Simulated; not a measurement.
# How long does PBE0 take for Li2Br2?

Li2Br2 has 4 atoms, and is taken here with a charge of −1 and with spin multiplicity 2. A run at the PBE0-D4/def2-TZVPD level (148 basis functions) finished in 26 s, on 2 threads of an Arm Neoverse V1. Every run below took under a minute.

Neighbour distances: Li–Br 2.35 Å, Li–Li 2.67 Å. Single points, run with an electronic-structure code. Settings: def2-TZVPD (148 functions); unrestricted. Each one ran with 2 threads of an Arm Neoverse V1.

| Method | Energy (hartree) | Wall time | Notes |
| --- | --- | --- | --- |
| PBE-D4 | −5162.76735 | 4.9 s | no search from other starts; started from an earlier run |
| r²SCAN-D4 | −5163.54896 | 13 s | no search from other starts; started from an earlier run |
| PBE0-D4 | −5162.95568 | 26 s |  |

No ratio to PBE-D4 is drawn for r²SCAN-D4 or PBE0-D4, because of different settings or a start from an earlier run. The highest filled level lies above zero in at least one run, where the extra charge is then held only by the finite basis.

The PBE0-D4 run was launched with `dft run in.yaml --threads 2 --pin off --events-out ev --progress --plain --max-ram 4352MiB`.

Each time is the wall time of a single run on a shared host, where other jobs can slow it. The times of the program are those of a development build of December 2026. Unless noted, its times include a search for a lower state from other starts. Results belong to these settings; their convergence is not shown here.
